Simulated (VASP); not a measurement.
# How long does r²SCAN take for Ti2As2S?

The system is a crystal of composition Ti2As2S. A run at the r²SCAN level (10 atoms, 12×12×2 k mesh) needed 25 min in VASP, with 1 MPI rank on an Intel Xeon.

Cell: 10 atoms, space group P6_3/mmc, edges of 3.497, 3.497 and 18.319 Å, angles of 90°, 90° and 120°, 19.40 Å³ per atom. Single points with forces and stress, run with VASP 6.6.1. Settings: a 12×12×2 k mesh; no spin polarisation.

| Method | Basis | Gap (eV) | Pressure (GPa) | Largest force (eV/Å) | Wall time | Hardware |
| --- | --- | --- | --- | --- | --- | --- |
| PBE | PAW (As, S, Ti_sv), 500 eV | none | 0.1 | 0.016 | 6.7 min | 1 MPI rank, AMD EPYC (Zen 5) |
| r²SCAN | PAW (As, S, Ti_sv), 550 eV | none | −0.3 | 0.435 | 25 min | 1 MPI rank, Intel Xeon |

No ratio is drawn from the two times, since the runs differ in hardware and settings. The time of r²SCAN includes a first step with PBE, which took 6.2 min.

Each step of the r²SCAN run was launched with `mpirun -np 1 vasp_std > vasp.out`.

Times are wall-clock times, each measured once on a host shared with other jobs, which makes it rough. The results hold for the settings shown, and need not be converged.
